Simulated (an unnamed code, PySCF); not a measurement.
How long does CCSD(T) take for C6H10N2?

C6H10N2 (SMILES Cc1ncn(C)c1C) has 18 atoms, and is taken here as neutral and with spin multiplicity 1. A run at the CCSD(T)/def2-SVP level (162 basis functions) took 65 s in the unnamed code, on 4 threads of an Arm Neoverse V1.

Neighbour distances: C–N 1.32 to 1.45 Å, C–C 1.40 to 1.50 Å, C–H 1.10 to 1.11 Å. Single points, run with the unnamed code. Each one ran with 4 threads of an Arm Neoverse V1.

Method   Basis                       Energy (hartree)  Correlation energy (hartree)  Wall time  Notes
MP2      def2-TZVPP (388 functions)  −343.45421        −1.40902                      15 s       8 frozen orbitals
CCSD(T)  def2-SVP (162 functions)    −342.93358        −1.26170                      65 s       8 frozen orbitals

No cost ratio is given, since the runs differ in settings.

Another geometry was used too. Neighbour distances: C–N 1.30 to 1.43 Å, C–C 1.37 to 1.49 Å, C–H 1.07 to 1.09 Å. TDDFT calculation with polarisability, run with PySCF 2.14.0 (with in-house routines). Settings: def2-SVPD (240 functions); density fitting; PBE0 (6 singlets and 2 triplets). Result: lowest singlet excitation 5.38 eV, HOMO–LUMO gap 6.42 eV.

Neighbour distances: C–N 1.30 to 1.43 Å, C–C 1.37 to 1.49 Å, C–H 1.07 to 1.09 Å. Single point, computed with the unnamed code. Settings: def2-SVP (162 functions); no search from other starts. r²SCAN-D4 took 2.6 s on 4 threads of an Arm Neoverse V1. Result: energy −343.71433 hartree.

The CCSD(T)/def2-SVP run was launched with:
    dft run input.yaml --threads 4 --pin off --max-ram 7830MiB --events-out events.jsonl --progress --plain --runs-dir runs

Each time is the wall time of a single run on a shared host, where other jobs can slow it. The times of the unnamed code are those of a development build of December 2026. Unless noted, its times include a search for a lower state from other starts. Results belong to these settings; their convergence is not shown here.
